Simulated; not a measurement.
# C7H9N at 2 levels of theory: results, times and hardware

C7H9N (SMILES NCc1ccccc1) has 17 atoms, and is taken here as neutral and with spin multiplicity 3, which need not be its ground state. A run at the B97/def2-TZVPP level (374 basis functions) needed 13 s, on one NVIDIA H100 GPU and 2 threads of an AMD EPYC 7R13 (Zen 3). Every run below took under a minute.

Neighbour distances: C–N 1.46 Å, C–C 1.39 to 1.51 Å, N–H 1.01 Å, C–H 1.08 to 1.09 Å. Single points with forces, computed with an electronic-structure code.

| Method | Basis | Energy (hartree) | Dipole (D) | Wall time | Hardware | Notes |
| --- | --- | --- | --- | --- | --- | --- |
| B97 | def2-TZVPP (374 functions) | −326.76081 | 0.66 | 13 s | 1 × NVIDIA H100 + 2 threads, AMD EPYC 7R13 (Zen 3) | unrestricted; no search from other starts |
| LC-ωPBE | def2-SVPD (232 functions) | −326.30675 | 1.20 | 31 s | 2 threads, AMD EPYC 7R13 (Zen 3) | restricted open-shell |

No cost ratio is given, since the runs differ in hardware and settings.

The B97/def2-TZVPP run was launched with `dft run in.yaml --threads 2 --pin off --events-out ev --progress --plain --max-ram 32768MiB --backend cuda --devices 0, --max-vram 18GiB`.

Each time is the wall time of a single run on a shared host, where other jobs can slow it. Other jobs may have used the GPU too. The program was a development build of December 2026, and later builds may differ in speed. Unless noted, its times include a search for a lower state from other starts. Results belong to these settings; their convergence is not shown here.
